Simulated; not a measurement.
# How long does PBE0 take for CH3MoO4?

CH3MoO4 has 9 atoms, and is taken here with a charge of −1 and with spin multiplicity 3, which need not be its ground state. A run at the PBE0-D4/def2-TZVPD level (264 basis functions) finished in 34 s, on 4 threads of an Arm Neoverse V2.

Neighbour distances: Mo–O 1.75 to 1.95 Å, C–O 1.40 Å, C–H 1.12 Å. Single points, run with an electronic-structure code. Settings: def2-TZVPD (264 functions); unrestricted; no search from other starts; core potential. Each one ran with 4 threads of an Arm Neoverse V2.
- PBE-D4 (started from an earlier run): 9.5 s; energy −408.97292 hartree
- r²SCAN-D4 (started from an earlier run): 43 s; energy −409.15202 hartree
- PBE0-D4: 34 s; energy −408.88017 hartree

No ratio to PBE-D4 is drawn for r²SCAN-D4 or PBE0-D4, because of different settings or a start from an earlier run. The highest filled level lies above zero in at least one run, where the extra charge is then held only by the finite basis.

The PBE0-D4 run was launched with `dft run in.yaml --threads 4 --pin off --events-out ev --progress --plain --max-ram 4787MiB`.

Times are wall-clock times, each measured once on a host shared with other jobs, which makes it rough. The times of the program are those of a development build of December 2026. The results hold for the settings shown, and need not be converged.
